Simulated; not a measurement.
# What r²SCAN and CCSD(T) cost for C4H6BBrO2

C4H6BBrO2 (SMILES CC1=[O+][BH2-]OC(Br)=C1) has 14 atoms, and is taken here as neutral and with spin multiplicity 1. A run at the CCSD(T)/def2-SVP level (160 basis functions) took 83 s, on 4 threads of an Arm Neoverse V1. Every run below took under five minutes.

Neighbour distances include: C–Br 1.91 Å, C–O 1.26 to 1.28 Å, B–O 1.53 to 1.57 Å, C–C 1.40 to 1.50 Å. Single points, run with an electronic-structure code. Each one ran with 4 threads of an Arm Neoverse V1.

| Method | Basis | Energy (hartree) | Correlation energy (hartree) | Wall time | Notes |
| --- | --- | --- | --- | --- | --- |
| MP2 | def2-TZVPP (349 functions) | −2903.44047 | −1.48833 | 14 s | 16 frozen orbitals |
| CCSD(T) | def2-SVP (160 functions) | −2902.55607 | −1.30053 | 83 s | 16 frozen orbitals |

No cost ratio is given, since the runs differ in settings.

Another geometry was used too. Neighbour distances include: C–Br 1.91 Å, C–O 1.25 to 1.26 Å, B–O 1.53 to 1.56 Å, C–C 1.38 to 1.50 Å. Single point, run with an electronic-structure code. Settings: def2-SVP (160 functions); no search from other starts. r²SCAN-D4 took 2.9 s on 4 threads of an Arm Neoverse V1. Result: energy −2904.78386 hartree.

The CCSD(T)/def2-SVP run was launched with `dft run input.yaml --threads 4 --pin off --max-ram 7830MiB --events-out events.jsonl --progress --plain --runs-dir runs`.

Times are wall-clock times, each measured once on a shared host, where other jobs can slow it. The times of the program are those of a development build of December 2026. Unless noted, its times include a search for a lower state from other starts. Results belong to these settings; their convergence is not shown here.
